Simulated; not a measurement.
# Timings for Si31O: PBE, HSE06 and more

The system is a supercell of composition Si31O with a charge of −1 per cell. A run at the HSE06 level (32 atoms, 1×1×1 shifted k mesh) finished in 46 s, on 8 threads of an Intel Xeon Platinum 8259CL (Cascade Lake), building on an earlier run.

Cell: 32 atoms, edges of 9.474 Å, angles of 109.5°, 20.46 Å³ per atom. Single points with forces, run with an electronic-structure code. Settings: a 1×1×1 shifted k mesh; spin-polarised; total moment held.
- PBE (plane waves to 550 eV with PAW (an earlier set)): 6.8 s on 8 threads of an Intel Xeon Platinum 8259CL (Cascade Lake); gap 0.36 eV, largest force 0.027 eV/Å, net moment 1.00 μB
- r²SCAN (plane waves to 500 eV with PAW (an earlier set)): 12 s on 8 threads of an Intel Xeon Platinum 8259CL (Cascade Lake); gap 0.63 eV, largest force 0.338 eV/Å, net moment 1.00 μB
- HSE06 (plane waves to 420 eV with PAW (an earlier set); started from an earlier run; also populations, field gradients and analysis of states): 46 s on 8 threads of an Intel Xeon Platinum 8259CL (Cascade Lake); gap 0.96 eV, largest force 0.418 eV/Å, net moment 1.00 μB
- HSE06 (plane waves to 420 eV with PAW; started from an earlier run; also populations, field gradients and analysis of states): 65 s on one NVIDIA H100 GPU and 2 threads of an AMD EPYC 7R13 (Zen 3); gap 0.96 eV, largest force 0.418 eV/Å, net moment 1.00 μB

No ratio to PBE is drawn for r²SCAN, HSE06 (CPU) or HSE06 (GPU), since the runs differ in hardware or settings. At one k point in this cell, the results of HSE06 (CPU) and HSE06 (GPU) may be off.

The HSE06 (CPU) run was launched with `dft run input.yaml --threads 8 --pin off --max-ram 18841MiB --backend cpu --events-out ev --progress --plain --runs-dir out`.

Times are wall-clock times, each measured once on a host shared with other jobs, which makes it rough. Other jobs may have used the GPU too. The times of the program are those of a development build of December 2026. With spin, its times can include a search for a lower state. Gaps lie between the cell's highest filled and lowest empty level on the k mesh. The 1×1×1 mesh is coarse, and a denser one would cost more. The results hold for the settings shown, and need not be converged.
